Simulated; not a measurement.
# ZrSe3: results and run times by method

The system is a crystal of composition ZrSe3. A relaxation of cell and atoms at the r²SCAN level (4 atoms, 4×4×4 k mesh) needed 47 s, on 1 thread of an Arm Neoverse V2. Every run below took under a minute.

Starting cell: 4 atoms, space group Pm-3m, edges of 4.755 Å, angles of 90°, 26.87 Å³ per atom. Relaxations of cell and atoms, computed with an electronic-structure code. Settings: a 4×4×4 k mesh; no spin polarisation.

| Method | Basis | Relaxed volume (Å³/atom) | Gap (eV) | Wall time | Hardware |
| --- | --- | --- | --- | --- | --- |
| PBE | PAW, 420 eV | 36.00 | none | 9.2 s | 1 thread, Intel Xeon 6975P-C (Granite Rapids) |
| r²SCAN | PAW, 500 eV | 35.71 | none | 47 s | 1 thread, Arm Neoverse V2 |

No ratio is drawn from the two times, since the runs differ in hardware and settings.

The r²SCAN run was launched with `dft run input.yaml --threads 1 --pin off --max-ram 3072MiB --backend cpu --events-out ev --progress --plain --runs-dir out`.

Times are wall-clock times, each measured once on a host shared with other jobs, which makes it rough. The times of the program are those of a development build of December 2026. The results hold for the settings shown, and need not be converged.
